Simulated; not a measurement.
# Timings for CH3NaSeSi: HF and r²SCAN

CH3NaSeSi has 7 atoms, and is taken here as neutral and with spin multiplicity 1. A run at the r²SCAN-D4/def2-SVP level (94 basis functions) finished in 13 s, on 1 thread of an AMD EPYC (Zen 3).

Neighbour distances include: Si–Se 2.28 Å, Na–Se 2.89 Å, C–Se 1.98 Å, Na–Si 2.87 Å. Single points, run with an electronic-structure code. Each run used 1 thread of an AMD EPYC (Zen 3).

| Method | Basis | Energy (hartree) | Wall time | Notes |
| --- | --- | --- | --- | --- |
| r²SCAN-D4 | def2-SVP (94 functions) | −2892.60514 | 13 s | no search from other starts |
| HF | STO-3G (44 functions) | −2858.02227 | 1.3 s |  |

No cost ratio is given, since the runs differ in settings.

The r²SCAN-D4/def2-SVP run was launched with `dft run input.yaml --threads 1 --pin off --max-ram 2610MiB --events-out events.jsonl --progress --plain --runs-dir runs`.

Each time is the wall time of a single run on a shared host, where other jobs can slow it. The times of the program are those of a development build of December 2026. Unless noted, its times include a search for a lower state from other starts. Results belong to these settings; their convergence is not shown here.
